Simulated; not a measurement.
# The cost of calculations on C3H4SSi

C3H4SSi (SMILES C#C[SiH]1CS1) has 9 atoms, and is taken here as neutral and with spin multiplicity 1. A run at the CCSD(T)/def2-TZVPP level (233 basis functions) took 7.0 min, on 2 threads of an AMD EPYC 7571. Every run below took under ten minutes.

Neighbour distances include: Si–S 2.08 Å, C–S 1.87 Å, Si–C 1.81 to 1.84 Å, C–C 1.21 Å. Single points, computed with an electronic-structure code. Each run used 2 threads of an AMD EPYC 7571.

| Method | Basis | Energy (hartree) | Correlation energy (hartree) | HOMO–LUMO gap (eV) | Dipole (D) | Wall time | Notes |
| --- | --- | --- | --- | --- | --- | --- | --- |
| BLYP-D4 | def2-TZVPP (233 functions) | −804.38444 | – | 3.96 | – | 12 s |  |
| revPBE-D4 | def2-TZVPP (233 functions) | −804.27929 | – | 4.03 | – | 11 s |  |
| B97M-V | def2-TZVPP (233 functions) | −804.25112 | – | 4.54 | – | 46 s |  |
| r²SCAN-D4 | def2-TZVPP (233 functions) | −804.29661 | – | 4.42 | 1.98 | 28 s | also forces |
| CAM-B3LYP-D4 | def2-TZVPP (233 functions) | −804.36967 | – | 8.39 | – | 18 s |  |
| HSE06-D4 | def2-TZVPP (233 functions) | −803.99809 | – | 5.26 | – | 17 s |  |
| PBE0-D4 | def2-TZVPP (233 functions) | −804.01907 | – | 6.03 | – | 16 s |  |
| PBE-QIDH | def2-TZVPP (233 functions) | −803.82129 | – | – | – | 27 s | 13 frozen orbitals |
| MP2 | def2-QZVPP (431 functions) | −803.24045 | −0.80777 | – | – | 87 s | 13 frozen orbitals |
| RPA@PBE | def2-TZVPP (233 functions) | −803.59813 | −1.24574 | – | – | 23 s | 13 frozen orbitals |
| CCSD(T) | def2-TZVPP (233 functions) | −803.24019 | −0.83228 | – | – | 7.0 min | 13 frozen orbitals |

At the same numerical settings on the same kind of machine, PBE-QIDH/def2-TZVPP took about 2.2 times as long as BLYP-D4/def2-TZVPP, RPA@PBE/def2-TZVPP about 1.9 times and CCSD(T)/def2-TZVPP about 35 times. No ratio to BLYP-D4/def2-TZVPP is drawn for r²SCAN-D4/def2-TZVPP or MP2/def2-QZVPP, since the runs differ in settings.

The CCSD(T)/def2-TZVPP run was launched with `dft run in.yaml --threads 2 --pin off --events-out ev --progress --plain --max-ram 4352MiB`.

Times are wall-clock times, each measured once on a host shared with other jobs, which makes it rough. The program was a development build of December 2026, and later builds may differ in speed. Unless noted, its times include a search for a lower state from other starts. The results hold for the settings shown, and need not be converged.
